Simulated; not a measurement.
# C2H4BrFO at 2 levels of theory: results, times and hardware

C2H4BrFO (SMILES COC(F)Br) has 9 atoms, and is taken here as neutral and with spin multiplicity 3, which need not be its ground state. A run at the r²SCAN/def2-mTZVPP level (142 basis functions) finished in 13 s, on 4 threads of an AMD EPYC 7B13 (Zen 3). Every run below took under a minute.

Neighbour distances: C–Br 1.94 Å, C–F 1.36 Å, C–O 1.35 to 1.42 Å, C–H 1.09 to 1.10 Å. Single points with forces, run with an electronic-structure code. Settings: unrestricted. Hardware for each run: 4 threads of an AMD EPYC 7B13 (Zen 3).
- r²SCAN (def2-mTZVPP, 142 functions): 13 s; energy −2827.56696 hartree, dipole 2.90 D
- BHLYP-D3(BJ)-ATM (STO-3G, 42 functions): 2.0 s; energy −2795.99339 hartree, dipole 1.32 D

No cost ratio is given, since the runs differ in settings.

The r²SCAN/def2-mTZVPP run was launched with `dft run in.yaml --threads 4 --pin off --events-out ev --progress --plain --max-ram 10444MiB`.

Each time is the wall time of a single run on a host shared with other jobs, which makes it rough. The times of the program are those of a development build of December 2026. Unless noted, its times include a search for a lower state from other starts. The results hold for the settings shown, and need not be converged.
